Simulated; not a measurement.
# C10H10Cl2MoN: results and run times by method

C10H10Cl2MoN has 24 atoms, and is taken here as neutral and with spin multiplicity 4, which need not be its ground state. A run at the RPA@PBE/def2-TZVP level (515 basis functions) finished in 16 s, on one NVIDIA H100 GPU and 2 threads of an AMD EPYC 7R13 (Zen 3), building on an earlier run. Every run below took under five minutes.

Neighbour distances include: Mo–Cl 2.38 Å, Mo–N 2.19 Å, Mo–C 2.33 to 2.35 Å, C–N 1.35 Å. Single points, computed with an electronic-structure code. Settings: def2-TZVP (515 functions); unrestricted; no search from other starts; core potential; started from an earlier run. Each run used one NVIDIA H100 GPU and 2 threads of an AMD EPYC 7R13 (Zen 3).

| Method | Energy (hartree) | Correlation energy (hartree) | Dipole (D) | Wall time | Notes |
| --- | --- | --- | --- | --- | --- |
| PBE-D4 | −1429.88734 | – | 6.99 | 14 s | density fitting; also forces |
| r²SCAN-D4 | −1430.51037 | – | – | 15 s | density fitting |
| HSE06-D4 | −1429.91714 | – | – | 84 s | density fitting |
| PBE0-D4 | −1429.95977 | – | – | 15 s | density fitting |
| B2PLYP | −1429.99591 | – | – | 19 s | 21 frozen orbitals; density fitting |
| MP2 | −1428.32801 | −2.49719 | – | 16 s | 21 frozen orbitals |
| RPA@PBE | −1429.60836 | −3.96751 | – | 16 s | 21 frozen orbitals |

No ratio to PBE-D4 is drawn for the higher levels, since the runs differ in settings. ⟨S²⟩ of the unrestricted determinant reaches 4.28, against 3.75 for a pure spin state.

The RPA@PBE run was launched with `dft run in.yaml --threads 2 --pin off --events-out ev --progress --plain --max-ram 32768MiB --backend cuda --devices 0, --max-vram 18GiB`.

Each time is the wall time of a single run on a shared host, where other jobs can slow it. Other jobs may have used the GPU too. The program was a development build of December 2026, and later builds may differ in speed. The results hold for the settings shown, and need not be converged.
